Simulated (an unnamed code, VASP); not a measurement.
# K2NaCl3: results and run times by method

The system is a crystal of composition K2NaCl3. A run at the HSE06 level (6 atoms, 6×6×2 k mesh) finished in 67 s in the unnamed code, on 4 threads of an Arm Neoverse V2.

Cell: 6 atoms, space group P-3m1, edges of 4.270, 4.270 and 10.610 Å, angles of 90°, 90° and 120°, 27.92 Å³ per atom. Single points with forces and stress, run with the unnamed code. Settings: a 6×6×2 k mesh; no spin polarisation.

| Method | Basis | Gap (eV) | Pressure (GPa) | Largest force (eV/Å) | Wall time | Hardware | Notes |
| --- | --- | --- | --- | --- | --- | --- | --- |
| PBE | PAW, 420 eV | 5.10 | 0.9 | 0.011 | 1.9 s | 4 threads, Arm Neoverse N1 |  |
| r²SCAN | PAW, 500 eV | 5.77 | 0.0 | 0.001 | 4.6 s | 2 threads, Arm Neoverse V2 |  |
| HF | PAW, 420 eV | 13.46 | 2.3 | 0.030 | 90 s | 4 threads, Arm Neoverse V2 | also bands on a path |
| HSE06 | PAW, 420 eV | 6.42 | 0.5 | 0.010 | 67 s | 4 threads, Arm Neoverse V2 | also bands on a path |
| PBE0 | PAW, 420 eV | 7.16 | 0.4 | 0.010 | 68 s | 4 threads, Arm Neoverse V2 | also bands on a path |

At the same numerical settings on the same kind of machine, PBE0 took about 0.76 times as long as HF. A ratio under one can come from fewer iterations or a quieter host. From PBE to HSE06 the gap goes from 5.10 to 6.42 eV.

Starting cell: 6 atoms, space group P-3m1, edges of 4.274, 4.274 and 10.571 Å, angles of 90°, 90° and 120°, 27.87 Å³ per atom. Relaxations of cell and atoms, computed with VASP 6.6.1. Settings: a 6×6×2 k mesh; no spin polarisation. Each run used 1 MPI rank on an Intel Xeon.

| Method | Basis | Relaxed volume (Å³/atom) | Gap (eV) |
| --- | --- | --- | --- |
| LDA | PAW (Cl, K_sv, Na_pv), 500 eV | 25.41 | 4.99 |
| r²SCAN-D4 | PAW (Cl, K_sv, Na_pv), 550 eV | 27.51 | 5.83 |

The HSE06 run was launched with `dft run input.yaml --threads 4 --pin off --max-ram 5529MiB --backend cpu --events-out ev --progress --plain --runs-dir out`.

Each time is the wall time of a single run on a shared host, where other jobs can slow it. The times of the unnamed code are those of a development build of December 2026. Gaps are read on the k mesh, which can miss the band edges. The results hold for the settings shown, and need not be converged.
